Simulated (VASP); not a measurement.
RaCrO3 at 2 levels of theory: results, times and hardware

The system is a crystal of composition RaCrO3. A run at the r²SCAN+U level (5 atoms, 6×6×6 k mesh) needed 6.1 min in VASP, with 1 MPI rank on an Intel Xeon Platinum 8375C (Ice Lake). Every run below took under ten minutes.

Cell: 5 atoms, space group Pm-3m, edges of 4.039 Å, angles of 90°, 13.17 Å³ per atom. Single points with populations, run with VASP 6.6.1. Settings: a 6×6×6 k mesh; spin-polarised.

Method    Basis                          Gap (eV)  Pressure (GPa)  Net moment (μB)  Wall time  Hardware                                          Notes
PBE+U     PAW (Cr_pv, O, Ra_sv), 600 eV  none      0.3             2.00             78 s       1 MPI rank, AMD EPYC 7R13 (Zen 3)                 U = 3.5 eV on Cr
r²SCAN+U  PAW (Cr_pv, O, Ra_sv), 660 eV  none      −0.8            2.00             6.1 min    1 MPI rank, Intel Xeon Platinum 8375C (Ice Lake)  U = 3.5 eV on Cr

No ratio is drawn from the two times, since the runs differ in hardware and settings. The time of r²SCAN+U includes a first step with PBE, which took 1.9 min. A busy host probably lengthened the run of PBE+U.

Each step of the r²SCAN+U run was launched with:
    mpirun -np 1 vasp_std > vasp.out

Each time is the wall time of a single run on a host shared with other jobs, which makes it rough. The results hold for the settings shown, and need not be converged.
